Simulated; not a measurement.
# C2H7CaSn at 2 levels of theory: results, times and hardware

C2H7CaSn has 11 atoms, and is taken here with a charge of +1 and with spin multiplicity 1. A run at the r²SCAN-D4/def2-SVP level (113 basis functions) needed 2.5 s, on 2 threads of an Arm Neoverse V1.

Neighbour distances include: Ca–Sn 3.72 Å, Sn–C 2.29 Å, Ca–C 2.69 to 2.76 Å, C–C 1.34 Å. No bond of normal length joins C2H5CaSn, H and H, which come within 0.84 Å. Single points, computed with an electronic-structure code. Each run used 2 threads of an Arm Neoverse V1.
- r²SCAN-D4 (def2-SVP, 113 functions; no search from other starts; core potential): 2.5 s; energy −971.81376 hartree
- HF (STO-3G, 57 functions): 0.55 s; energy −6711.81168 hartree

No cost ratio is given, since the runs differ in settings.

The r²SCAN-D4/def2-SVP run was launched with `dft run input.yaml --threads 2 --pin off --max-ram 4350MiB --events-out events.jsonl --progress --plain --runs-dir runs`.

Times are wall-clock times, each measured once on a host shared with other jobs, which makes it rough. The program was a development build of December 2026, and later builds may differ in speed. Unless noted, its times include a search for a lower state from other starts. The results hold for the settings shown, and need not be converged.
